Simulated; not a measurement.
# The cost of calculations on C4H7FSi2

C4H7FSi2 (SMILES F[Si]1([SiH3])C=CC=C1) has 14 atoms, and is taken here as neutral and with spin multiplicity 1. A run at the CCSD(T)/def2-SVP level (141 basis functions) took 39 s, on 2 threads of an Arm Neoverse V2.

Neighbour distances include: Si–Si 2.36 Å, Si–F 1.64 Å, Si–C 1.88 Å, C–C 1.35 to 1.49 Å. Single points, run with an electronic-structure code. Each run used 2 threads of an Arm Neoverse V2.
- MP2 (def2-TZVPP, 337 functions; 15 frozen orbitals): 17 s; energy −834.12008 hartree, correlation energy −1.11562 hartree
- CCSD(T) (def2-SVP, 141 functions; 15 frozen orbitals): 39 s; energy −833.48651 hartree, correlation energy −0.99083 hartree

No cost ratio is given, since the runs differ in settings.

Another geometry was used too. Neighbour distances include: Si–Si 2.30 Å, Si–F 1.63 Å, Si–C 1.89 Å, C–C 1.34 to 1.46 Å. Single point, computed with an electronic-structure code. Settings: def2-SVP (141 functions); no search from other starts. r²SCAN-D4 took 3.6 s on 2 threads of an Arm Neoverse V2. Result: energy −834.91512 hartree, HOMO–LUMO gap 3.23 eV.

The CCSD(T)/def2-SVP run was launched with `dft run input.yaml --threads 2 --pin off --max-ram 5220MiB --events-out events.jsonl --progress --plain --runs-dir runs`.

Each time is the wall time of a single run on a shared host, where other jobs can slow it. The program was a development build of December 2026, and later builds may differ in speed. Unless noted, its times include a search for a lower state from other starts. Results belong to these settings; their convergence is not shown here.
